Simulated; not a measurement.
The cost of calculations on C2H3FSi2

C2H3FSi2 (SMILES F[SiH2]C1=[Si]=C1) has 8 atoms, and is taken here as neutral and with spin multiplicity 1. A run at the CCSD(T)/def2-SVP level (93 basis functions) took 7.8 s, on 1 thread of an Arm Neoverse V2. Every run below took under a minute.

Neighbour distances include: Si–F 1.63 Å, Si–C 1.83 to 1.86 Å, C–C 1.35 Å, Si–H 1.49 Å. Single points, run with an electronic-structure code. Hardware for each run: 1 thread of an Arm Neoverse V2.

Method   Basis                       Energy (hartree)  Correlation energy (hartree)  HOMO–LUMO gap (eV)  Dipole (D)  Wall time  Notes
PBE0     def2-TZVPD (227 functions)  −756.48407        –                             5.38                2.06        15 s       also forces
MP2      def2-TZVPP (219 functions)  −755.63938        −0.76674                      –                   –           7.8 s      13 frozen orbitals
CCSD(T)  def2-SVP (93 functions)     −755.11733        −0.66797                      –                   –           7.8 s      13 frozen orbitals

No ratio to PBE0/def2-TZVPD is drawn for MP2/def2-TZVPP or CCSD(T)/def2-SVP, since the runs differ in settings.

Another geometry was used too. Neighbour distances include: Si–F 1.62 Å, Si–C 1.86 to 1.92 Å, C–C 1.35 Å, Si–H 1.46 Å. Single point, run with an electronic-structure code. Settings: def2-SVP (93 functions); no search from other starts. r²SCAN-D4 took 2.5 s on 1 thread of an Arm Neoverse V2. Result: energy −756.35392 hartree.

The CCSD(T)/def2-SVP run was launched with:
    dft run input.yaml --threads 1 --pin off --max-ram 2610MiB --events-out events.jsonl --progress --plain --runs-dir runs

Times are wall-clock times, each measured once on a host shared with other jobs, which makes it rough. The times of the program are those of a development build of December 2026. Unless noted, its times include a search for a lower state from other starts. Results belong to these settings; their convergence is not shown here.
